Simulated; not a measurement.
# ZnSiO2 at 2 levels of theory: results, times and hardware

ZnSiO2 has 4 atoms, and is taken here as neutral and with spin multiplicity 3, which need not be its ground state. A run at the PBE0/def2-TZVPD level (174 basis functions) needed 44 s, on 1 thread of an Intel Xeon at 2.5 GHz (Skylake/Cascade Lake). Every run below took under a minute.

Neighbour distances: Zn–Si 2.62 Å, Si–O 1.53 Å. Single point, computed with an electronic-structure code. Settings: def2-TZVPD (174 functions); unrestricted. PBE0 took 44 s on 1 thread of an Intel Xeon at 2.5 GHz (Skylake/Cascade Lake). Result: energy −2218.82473 hartree.

Another geometry was used too. Neighbour distances: Zn–Si 2.51 Å, Si–O 1.50 Å. Single point, run with an electronic-structure code. Settings: def2-SVP (77 functions); unrestricted; no search from other starts. r²SCAN-D4 took 10 s on 1 thread of an Intel Xeon at 2.5 GHz (Skylake/Cascade Lake). Result: energy −2218.67424 hartree.

The PBE0/def2-TZVPD run was launched with `dft run input.yaml --threads 1 --pin off --max-ram 2610MiB --events-out events.jsonl --progress --plain --runs-dir runs`.

Each time is the wall time of a single run on a shared host, where other jobs can slow it. The program was a development build of December 2026, and later builds may differ in speed. Unless noted, its times include a search for a lower state from other starts. Results belong to these settings; their convergence is not shown here.
